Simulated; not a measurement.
What PBE and PBE0 cost for Nb2N10H20

Nb2N10H20 has 32 atoms, and is taken here as neutral and with spin multiplicity 3, which need not be its ground state. A run at the PBE0-D4/def2-SVP level (302 basis functions) needed 57 s, on 4 threads of an Intel Xeon Platinum 8488C (Sapphire Rapids). Every run below took under five minutes.

Neighbour distances: Nb–Nb 3.58 Å, Nb–N 2.00 to 2.30 Å, N–H 1.02 Å. Single points, computed with an electronic-structure code. Settings: def2-SVP (302 functions); unrestricted; no search from other starts; core potential. Hardware for each run: 4 threads of an Intel Xeon Platinum 8488C (Sapphire Rapids).

Method     Energy (hartree)  Wall time  Notes
PBE-D4     −672.71044        17 s       started from an earlier run
r²SCAN-D4  −673.06301        79 s       started from an earlier run
PBE0-D4    −672.63487        57 s

No ratio to PBE-D4 is drawn for r²SCAN-D4 or PBE0-D4, because of different settings or a start from an earlier run.

The PBE0-D4 run was launched with:
    dft run in.yaml --threads 4 --pin off --events-out ev --progress --plain --max-ram 6963MiB

Times are wall-clock times, each measured once on a shared host, where other jobs can slow it. The program was a development build of December 2026, and later builds may differ in speed. Results belong to these settings; their convergence is not shown here.
